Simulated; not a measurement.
Timings for C4H6BNO: HF and r²SCAN

C4H6BNO (SMILES NC1=CBC=C1O) has 13 atoms, and is taken here as neutral and with spin multiplicity 1. A run at the r²SCAN-D4/def2-SVP level (128 basis functions) took 1.3 s, on 2 threads of an Intel Xeon 6975P-C (Granite Rapids). Every run below took under ten seconds.

Neighbour distances include: C–O 1.36 Å, C–N 1.35 Å, C–C 1.33 to 1.50 Å, B–C 1.53 to 1.58 Å. Single points, run with an electronic-structure code. Each one ran with 2 threads of an Intel Xeon 6975P-C (Granite Rapids).

Method     Basis                     Energy (hartree)  HOMO–LUMO gap (eV)  Wall time  Notes
r²SCAN-D4  def2-SVP (128 functions)  −310.41995        2.04                1.3 s      no search from other starts
HF         STO-3G (41 functions)     −304.99289        –                   0.16 s

No cost ratio is given, since the runs differ in settings.

The r²SCAN-D4/def2-SVP run was launched with:
    dft run input.yaml --threads 2 --pin off --max-ram 5220MiB --events-out events.jsonl --progress --plain --runs-dir runs

Times are wall-clock times, each measured once on a host shared with other jobs, which makes it rough. The program was a development build of December 2026, and later builds may differ in speed. Unless noted, its times include a search for a lower state from other starts. Results belong to these settings; their convergence is not shown here.
